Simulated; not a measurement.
# C2H7AlO2 at 2 levels of theory: results, times and hardware

C2H7AlO2 (SMILES C[O][Al]([CH3])[OH]) has 12 atoms, and is taken here as neutral and with spin multiplicity 3, which need not be its ground state. A run at the r²SCAN0/pcseg-2 level (252 basis functions) took 30 s, on 4 threads of an Arm Neoverse V2.

Neighbour distances include: Al–O 1.69 Å, Al–C 1.94 Å, C–O 1.40 Å, O–H 0.96 Å. Single points, run with an electronic-structure code. Settings: unrestricted. Each run used 4 threads of an Arm Neoverse V2.
- B97M-V (def2-TZVPP, 264 functions): 76 s; energy −473.19629 hartree
- r²SCAN0 (pcseg-2, 252 functions): 30 s; energy −473.09927 hartree

No cost ratio is given, since the runs differ in settings.

The r²SCAN0/pcseg-2 run was launched with `dft run in.yaml --threads 4 --pin off --events-out ev --progress --plain --max-ram 10444MiB`.

Each time is the wall time of a single run on a host shared with other jobs, which makes it rough. The times of the program are those of a development build of December 2026. Unless noted, its times include a search for a lower state from other starts. Results belong to these settings; their convergence is not shown here.
